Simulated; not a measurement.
# How long does ωB97 take for C2H8AlB?

C2H8AlB has 12 atoms, and is taken here with a charge of +1 and with spin multiplicity 2. A run at the ωB97/def2-TZVPP level (247 basis functions) needed 85 s, on 2 threads of an AMD EPYC 7B13 (Zen 3).

Neighbour distances include: Al–C 1.97 Å, B–C 1.52 to 1.57 Å, Al–H 1.59 Å, C–H 1.09 to 1.10 Å. Single points with forces, computed with an electronic-structure code. Each run used 2 threads of an AMD EPYC 7B13 (Zen 3).
- ωB97 (def2-TZVPP, 247 functions; unrestricted): 85 s; energy −347.93412 hartree
- ωB97X (STO-3G, 32 functions; restricted open-shell): 4.8 s; energy −343.79790 hartree

No cost ratio is given, since the runs differ in settings.

The ωB97/def2-TZVPP run was launched with `dft run in.yaml --threads 2 --pin off --events-out ev --progress --plain --max-ram 4352MiB`.

Times are wall-clock times, each measured once on a host shared with other jobs, which makes it rough. The times of the program are those of a development build of December 2026. Unless noted, its times include a search for a lower state from other starts. The results hold for the settings shown, and need not be converged.
